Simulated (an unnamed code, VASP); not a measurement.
# Cs8ZnPb8Cl24: results by method

The system is a supercell of composition Cs8ZnPb8Cl24. A run at the HSE06 level (41 atoms, 1×1×1 shifted k mesh) took 25 s in the unnamed code, on one NVIDIA GB300 GPU and 8 threads of an Arm Neoverse V2.

Cell: 41 atoms, edges of 11.234 Å, angles of 90°, 34.58 Å³ per atom. Single point with forces, populations and analysis of states, run with the unnamed code. Settings: plane waves to 420 eV with PAW; a 1×1×1 shifted k mesh; no spin polarisation; symmetry off. HSE06 took 25 s on one NVIDIA GB300 GPU and 8 threads of an Arm Neoverse V2. Result: gap 2.42 eV, largest force 0.097 eV/Å.

The cell is the same as above. Single point with forces and stress, run with VASP 6.6.1. Settings: plane waves to 400 eV with PAW (Cl, Cs_sv, Pb_d, Zn); a 1×1×1 shifted k mesh; no spin polarisation; symmetry off; PBEsol, with 1 MPI rank on an Intel Xeon Platinum 8259CL (Cascade Lake). Result: gap 1.65 eV, pressure −0.2 GPa, largest force 0.033 eV/Å.

The HSE06 run was launched with `dft run in.yaml --threads 8 --pin off --max-ram 118750MiB --runs-dir r --events-out ev --progress --plain --backend cuda --devices 0,`.

Each time is the wall time of a single run on a shared host, where other jobs can slow it. Other jobs may have used the GPU too. The times of the unnamed code are those of a development build of December 2026. Gaps lie between the cell's highest filled and lowest empty level on the k mesh. The results hold for the settings shown, and need not be converged.
